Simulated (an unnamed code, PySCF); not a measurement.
What CCSD(T) cost for CH8OSi3

CH8OSi3 has 13 atoms, and is taken here as neutral and with spin multiplicity 1. A run at the CCSD(T)/def2-TZVPP level (300 basis functions) took 4.4 min in the unnamed code, on 4 threads of an Arm Neoverse V2.

Neighbour distances include: Si–Si 2.34 to 2.49 Å, Si–O 1.67 to 1.68 Å, Si–C 1.89 Å, Si–H 1.49 Å. Single points, run with the unnamed code. Each one ran with 4 threads of an Arm Neoverse V2.

Method      Basis                       Energy (hartree)  Correlation energy (hartree)  HOMO–LUMO gap (eV)  Dipole (D)  Wall time  Notes
LDA         def2-TZVPP (300 functions)  −982.33665        –                             4.81                –           1.8 s
BLYP-D4     def2-TZVPP (300 functions)  −986.73823        –                             5.00                –           3.1 s
B97M-V      def2-TZVPP (300 functions)  −986.53087        –                             5.44                –           14 s
r²SCAN-D4   def2-TZVPP (300 functions)  −986.63260        –                             5.49                1.53        7.0 s      also forces
HSE06-D4    def2-TZVPP (300 functions)  −986.25488        –                             6.19                –           5.5 s
PBE0-D4     def2-TZVPP (300 functions)  −986.28164        –                             6.95                –           4.8 s
r²SCAN0-D4  def2-TZVPP (300 functions)  −986.60916        –                             7.28                –           8.0 s
B2PLYP      def2-TZVPP (300 functions)  −986.31782        –                             –                   –           8.0 s      17 frozen orbitals
MP2         def2-QZVPP (564 functions)  −985.20951        −0.82919                      –                   –           33 s       17 frozen orbitals
RPA@PBE     def2-TZVPP (300 functions)  −985.63092        −1.35752                      –                   –           8.0 s      17 frozen orbitals
CCSD(T)     def2-TZVPP (300 functions)  −985.21188        −0.86451                      –                   –           4.4 min    17 frozen orbitals

With matching settings and hardware, B2PLYP/def2-TZVPP took about 4.6 times as long as LDA/def2-TZVPP, RPA@PBE/def2-TZVPP about 4.6 times and CCSD(T)/def2-TZVPP about 150 times. No ratio to LDA/def2-TZVPP is drawn for r²SCAN-D4/def2-TZVPP or MP2/def2-QZVPP, since the runs differ in settings.

Another geometry was used too. Neighbour distances include: Si–Si 2.34 to 2.52 Å, Si–O 1.70 to 1.71 Å, Si–C 1.90 Å, Si–H 1.49 to 1.50 Å. NMR calculations, run with PySCF 2.14.0 (with in-house routines). Settings: pcSseg-1 (146 functions); density fitting. Each one ran with 1 thread of an Arm Neoverse V2.

Method  Mean C shielding (ppm)  Mean H shielding (ppm)  HOMO–LUMO gap (eV)
PBE     169.4                   27.13                   5.05
B3LYP   170.2                   27.58                   6.74

The CCSD(T)/def2-TZVPP run was launched with:
    dft run in.yaml --threads 4 --pin off --events-out ev --progress --plain --max-ram 10444MiB

Times are wall-clock times, each measured once on a host shared with other jobs, which makes it rough. The unnamed code was a development build of December 2026, and later builds may differ in speed. Unless noted, its times include a search for a lower state from other starts. The results hold for the settings shown, and need not be converged.
